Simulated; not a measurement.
# How long does r²SCAN take for CH5BSi?

CH5BSi (SMILES [CH2][B+][SiH3]) has 8 atoms, and is taken here with a charge of +1 and with spin multiplicity 2. A run at the r²SCAN-D4/def2-SVP level (71 basis functions) took 1.7 s, on 1 thread of an Intel Xeon 6975P-C (Granite Rapids). Every run below took under ten seconds.

Neighbour distances: B–Si 1.96 Å, B–C 1.39 Å, Si–H 1.46 to 1.49 Å, C–H 1.09 Å. Single points, run with an electronic-structure code. Settings: unrestricted. Hardware for each run: 1 thread of an Intel Xeon 6975P-C (Granite Rapids).

| Method | Basis | Energy (hartree) | Wall time | Notes |
| --- | --- | --- | --- | --- |
| r²SCAN-D4 | def2-SVP (71 functions) | −354.82651 | 1.7 s | no search from other starts |
| HF | STO-3G (24 functions) | −349.97356 | 0.12 s |  |

No ratio is drawn from the two times, since the runs differ in settings.

The r²SCAN-D4/def2-SVP run was launched with `dft run input.yaml --threads 1 --pin off --max-ram 2610MiB --events-out events.jsonl --progress --plain --runs-dir runs`.

Each time is the wall time of a single run on a shared host, where other jobs can slow it. The program was a development build of December 2026, and later builds may differ in speed. Unless noted, its times include a search for a lower state from other starts. Results belong to these settings; their convergence is not shown here.
